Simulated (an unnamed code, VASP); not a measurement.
# How long does r²SCAN take for Hf2OsRu?

The system is a crystal of composition Hf2OsRu. A relaxation of cell and atoms at the r²SCAN level (4 atoms, 12×12×12 k mesh) finished in 5.2 min in the unnamed code, on 1 thread of an Arm Neoverse N1.

Starting cell: 4 atoms, space group Fm-3m, edges of 4.604 Å, angles of 60°, 17.25 Å³ per atom. Relaxation of cell and atoms, computed with the unnamed code. Settings: plane waves to 500 eV with PAW; a 12×12×12 k mesh; no spin polarisation. r²SCAN took 5.2 min on 1 thread of an Arm Neoverse N1. Result: relaxed volume 16.98 Å³/atom, no gap.

The starting cell is the same as at the start above. Relaxation of cell and atoms, run with VASP 6.6.1. Settings: plane waves to 600 eV with PAW (Hf_pv, Os, Ru_pv); a 12×12×12 k mesh; no spin polarisation; PBE. Result: relaxed volume 17.15 Å³/atom, no gap.

The r²SCAN run was launched with `dft run input.yaml --threads 1 --pin off --max-ram 2560MiB --backend cpu --events-out ev --progress --plain --runs-dir out`.

Each time is the wall time of a single run on a shared host, where other jobs can slow it. The unnamed code was a development build of December 2026, and later builds may differ in speed. The results hold for the settings shown, and need not be converged.
